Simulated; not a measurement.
# What r²SCAN and CCSD(T) cost for C5H8FNSi

C5H8FNSi (SMILES Cc1cccn1[SiH2]F) has 16 atoms, and is taken here as neutral and with spin multiplicity 1. A run at the CCSD(T)/def2-SVP level (156 basis functions) finished in 49 s, on 4 threads of an Arm Neoverse V1. Every run below took under a minute.

Neighbour distances include: Si–F 1.63 Å, Si–N 1.75 Å, C–N 1.40 Å, C–C 1.37 to 1.49 Å. Single points, computed with an electronic-structure code. Each one ran with 4 threads of an Arm Neoverse V1.

| Method | Basis | Energy (hartree) | Correlation energy (hartree) | Wall time | Notes |
| --- | --- | --- | --- | --- | --- |
| MP2 | def2-TZVPP (371 functions) | −638.43383 | −1.38594 | 16 s | 12 frozen orbitals |
| CCSD(T) | def2-SVP (156 functions) | −637.74899 | −1.21026 | 49 s | 12 frozen orbitals |

No ratio is drawn from the two times, since the runs differ in settings.

Another geometry was used too. Neighbour distances include: Si–F 1.60 Å, Si–N 1.74 Å, C–N 1.38 Å, C–C 1.36 to 1.49 Å. Single point, computed with an electronic-structure code. Settings: def2-SVP (156 functions); no search from other starts. r²SCAN-D4 took 2.4 s on 4 threads of an Arm Neoverse V1. Result: energy −638.93712 hartree.

The CCSD(T)/def2-SVP run was launched with `dft run input.yaml --threads 4 --pin off --max-ram 7830MiB --events-out events.jsonl --progress --plain --runs-dir runs`.

Each time is the wall time of a single run on a host shared with other jobs, which makes it rough. The program was a development build of December 2026, and later builds may differ in speed. Unless noted, its times include a search for a lower state from other starts. The results hold for the settings shown, and need not be converged.
